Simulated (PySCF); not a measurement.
C5H13B2Hf at 2 levels of theory: results, times and hardware

C5H13B2Hf has 21 atoms, and is taken here with a charge of +1 and with spin multiplicity 1. A run at the CAM-B3LYP level (195 basis functions) needed 63 s in PySCF, on 4 threads of an Intel Xeon at 2.5 GHz (Skylake/Cascade Lake), building on an earlier run.

Neighbour distances include: Hf–C 2.45 to 2.48 Å, Hf–B 2.28 Å, C–C 1.42 to 1.43 Å, Hf–H 2.01 to 2.20 Å. Single points with forces, run with PySCF 2.14.0. Settings: Hf def2-SVP with ECP60, C def2-SVP, H def2-SVP, B def2-SVP (195 functions); density fitting; started from an earlier run. Each run used 4 threads of an Intel Xeon at 2.5 GHz (Skylake/Cascade Lake).

Method     Energy (hartree)  HOMO–LUMO gap (eV)  Wall time
BLYP       −295.47278        2.51                58 s
CAM-B3LYP  −295.44831        6.64                63 s

No ratio is drawn from the two times, because of a start from an earlier run.

The CAM-B3LYP run was launched with:
    OMP_NUM_THREADS=4 python run.py

Each time is the wall time of a single run on a host shared with other jobs, which makes it rough. Results belong to these settings; their convergence is not shown here.
